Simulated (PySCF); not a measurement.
# C2H3F: results and run times by method

The system is C2H3F in a periodic box. A run at the G₀W₀@PBE0 level (6 atoms, 1×1×1 k mesh) needed 11 s in PySCF, on 2 threads of an Intel Xeon at 2.7 GHz, building on an earlier run.

Cell: 6 atoms, edges of 12.000, 12.000 and 11.000 Å, angles of 90°. Single points, computed with PySCF 2.14.0. Settings: Gaussian basis 6-31g* (all-electron); a 1×1×1 k mesh; no spin polarisation; integrals read from an earlier run. Hardware for each run: 2 threads of an Intel Xeon at 2.7 GHz.

| Method | Gap (eV) | Correlation energy (eV/atom) | Wall time | Notes |
| --- | --- | --- | --- | --- |
| RPA@PBE | – | −2.947 | 16 s | 3 frozen bands; time includes a second solve with a finite-size correction |
| G₀W₀@PBE0 | 13.15 | – | 11 s | 3 frozen bands |

No cost ratio is given, because of a start from an earlier run. The 13.15 eV of G₀W₀@PBE0 is a quasiparticle gap; its starting point has 7.96 eV.

The G₀W₀@PBE0 run was launched with `OMP_NUM_THREADS=2 python -u run.py > log`.

Each time is the wall time of a single run on a host shared with other jobs, which makes it rough. Gaps lie between the cell's highest filled and lowest empty level on the k mesh. The results hold for the settings shown, and need not be converged.
